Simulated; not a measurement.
# BSiH4O at 6 levels of theory: results, times and hardware

BSiH4O has 7 atoms, and is taken here with a charge of +1 and with spin multiplicity 1. A run at the CCSD(T)/def2-TZVPP level (160 basis functions) finished in 12 s, on 2 threads of an Intel Xeon Platinum 8488C (Sapphire Rapids). Every run below took under a minute.

Neighbour distances: B–Si 1.80 Å, B–O 1.40 Å, Si–H 1.47 Å, O–H 0.98 Å. Single points, computed with an electronic-structure code. Settings: def2-TZVPP (160 functions). Each run used 2 threads of an Intel Xeon Platinum 8488C (Sapphire Rapids).

| Method | Energy (hartree) | Correlation energy (hartree) | HOMO–LUMO gap (eV) | Wall time | Notes |
| --- | --- | --- | --- | --- | --- |
| PBE-D4 | −391.36063 | – | – | 0.90 s |  |
| r²SCAN-D4 | −391.54704 | – | – | 1.6 s |  |
| B3LYP-D4 | −391.66595 | – | – | 1.4 s |  |
| PBE0-D4 | −391.39264 | – | 3.64 | 1.6 s |  |
| ωB97M-V | −391.56713 | – | – | 3.9 s |  |
| CCSD(T) | −390.98538 | −0.49200 | – | 12 s | 7 frozen orbitals |

At the same numerical settings on the same kind of machine, ωB97M-V took about 2.5 times as long as r²SCAN-D4, and CCSD(T) about 7.7 times.

The CCSD(T) run was launched with `dft run in.yaml --threads 2 --pin off --events-out ev --progress --plain --max-ram 4352MiB`.

Times are wall-clock times, each measured once on a shared host, where other jobs can slow it. The times of the program are those of a development build of December 2026. Unless noted, its times include a search for a lower state from other starts. Results belong to these settings; their convergence is not shown here.
